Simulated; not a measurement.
# CH4BSi: results and run times by method

CH4BSi has 7 atoms, and is taken here as neutral and with spin multiplicity 2. A run at the CCSD(T)/def2-TZVPP level (160 basis functions) needed 66 s, on 2 threads of an Arm Neoverse V2. Every run below took under five minutes.

Neighbour distances include: B–Si 1.84 Å, B–C 1.44 Å, Si–H 1.50 to 1.72 Å, C–H 1.09 Å. Single points, computed with an electronic-structure code. Settings: def2-TZVPP (160 functions); unrestricted. Each one ran with 2 threads of an Arm Neoverse V2.

| Method | Energy (hartree) | Correlation energy (hartree) | Wall time | Notes |
| --- | --- | --- | --- | --- |
| PBE-D4 | −354.51197 | – | 3.1 s |  |
| r²SCAN-D4 | −354.68540 | – | 7.5 s |  |
| B3LYP-D4 | −354.78943 | – | 4.1 s |  |
| PBE0-D4 | −354.54458 | – | 4.8 s |  |
| ωB97M-V | −354.68335 | – | 19 s |  |
| CCSD(T) | −354.13610 | −0.42705 | 66 s | 7 frozen orbitals |

No ratio to PBE-D4 is drawn for the higher levels, because of different settings or searches for a lower state. ⟨S²⟩ of the unrestricted determinant reaches 1.02, against 0.75 for a pure spin state.

The CCSD(T) run was launched with `dft run in.yaml --threads 2 --pin off --events-out ev --progress --plain --max-ram 4352MiB`.

Times are wall-clock times, each measured once on a shared host, where other jobs can slow it. The times of the program are those of a development build of December 2026. Unless noted, its times include a search for a lower state from other starts. The results hold for the settings shown, and need not be converged.
